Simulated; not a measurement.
# How long does B3LYP take for InH3SOCl2?

InH3SOCl2 has 8 atoms, and is taken here as neutral and with spin multiplicity 1. A geometry optimisation at the B3LYP-D4/def2-SVP level (109 basis functions) finished in 19 s, on 4 threads of an Intel Xeon Platinum 8488C (Sapphire Rapids). Every run below took under a minute.

Neighbour distances at the start include: In–Cl 2.36 Å, In–S 2.46 Å, In–O 1.99 Å, Cl–H 1.34 Å. No bond of normal length joins InH2SOCl and HCl, which come within 2.60 Å. Geometry optimisation, run with an electronic-structure code. Settings: def2-SVP (109 functions); core potential. B3LYP-D4 took 19 s on 4 threads of an Intel Xeon Platinum 8488C (Sapphire Rapids). Result: energy −1585.50650 hartree, dipole 1.14 D.

Neighbour distances at the start include: In–Cl 2.34 Å, In–S 2.45 Å, In–O 1.98 Å, Cl–H 1.34 Å. No bond of normal length joins InH2SOCl and HCl, which come within 2.60 Å. Geometry optimisation, computed with an electronic-structure code. Settings: def2-SVP (109 functions); core potential. PBE0 took 23 s on 2 threads of an Intel Xeon 6975P-C (Granite Rapids). Result: energy −1584.86290 hartree, dipole 1.13 D.

The B3LYP-D4 run was launched with `dft run input.yaml --threads 4 --pin off --max-ram 5120MiB --backend cpu --events-out ev --progress --plain --runs-dir out`.

Times are wall-clock times, each measured once on a shared host, where other jobs can slow it. The program was a development build of December 2026, and later builds may differ in speed. Unless noted, its times include a search for a lower state from other starts. The results hold for the settings shown, and need not be converged.
